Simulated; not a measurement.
# Pt3H6: results and run times by method

Pt3H6 has 9 atoms, and is taken here with a charge of +1 and with spin multiplicity 2. A run at the PBE0-D4/def2-TZVP level (156 basis functions) finished in 20 s, on 4 threads of an Arm Neoverse V1, building on an earlier run. Every run below took under a minute.

Neighbour distances: Pt–Pt 2.65 Å, Pt–H 1.55 Å. Single points, computed with an electronic-structure code. Settings: def2-TZVP (156 functions); unrestricted; no search from other starts; core potential; started from an earlier run. Each one ran with 4 threads of an Arm Neoverse V1.

| Method | Energy (hartree) | Wall time |
| --- | --- | --- |
| PBE-D4 | −361.51430 | 13 s |
| r²SCAN-D4 | −361.53148 | 30 s |
| PBE0-D4 | −361.31651 | 20 s |

No ratio to PBE-D4 is drawn for r²SCAN-D4 or PBE0-D4, because of a start from an earlier run.

The PBE0-D4 run was launched with `dft run in.yaml --threads 4 --pin off --events-out ev --progress --plain --max-ram 3916MiB`.

Times are wall-clock times, each measured once on a shared host, where other jobs can slow it. The program was a development build of December 2026, and later builds may differ in speed. The results hold for the settings shown, and need not be converged.
